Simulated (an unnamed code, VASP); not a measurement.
# What r²SCAN cost for PbSnO2

The system is a crystal of composition PbSnO2. A relaxation of cell and atoms at the r²SCAN+rVV10 level (8 atoms, 6×6×6 k mesh) took 39 s in the unnamed code, on 4 threads of an Arm Neoverse V1.

Starting cell: 8 atoms, space group I4/mcm, edges of 5.427 Å, angles of 109.4°, 109.4° and 109.6°, 15.38 Å³ per atom. Relaxation of cell and atoms, computed with the unnamed code. Settings: plane waves to 500 eV with PAW; a 6×6×6 k mesh; no spin polarisation. r²SCAN+rVV10 took 39 s on 4 threads of an Arm Neoverse V1. Result: relaxed volume 15.45 Å³/atom, gap 0.07 eV.

The cell is the same as at the start above. Single point with forces, stress and fields on a grid, run with VASP 6.6.1. Settings: plane waves to 600 eV with PAW (O, Pb_d, Sn_d); a 4×4×4 k mesh; no spin polarisation; PBEsol. Result: gap 0.45 eV, pressure 0.0 GPa, largest force 0.005 eV/Å.

The r²SCAN+rVV10 run was launched with `dft run input.yaml --threads 4 --pin off --max-ram 4608MiB --backend cpu --events-out ev --progress --plain --runs-dir out`.

Times are wall-clock times, each measured once on a shared host, where other jobs can slow it. The unnamed code was a development build of December 2026, and later builds may differ in speed. Gaps are read on the k mesh, which can miss the band edges. The results hold for the settings shown, and need not be converged.
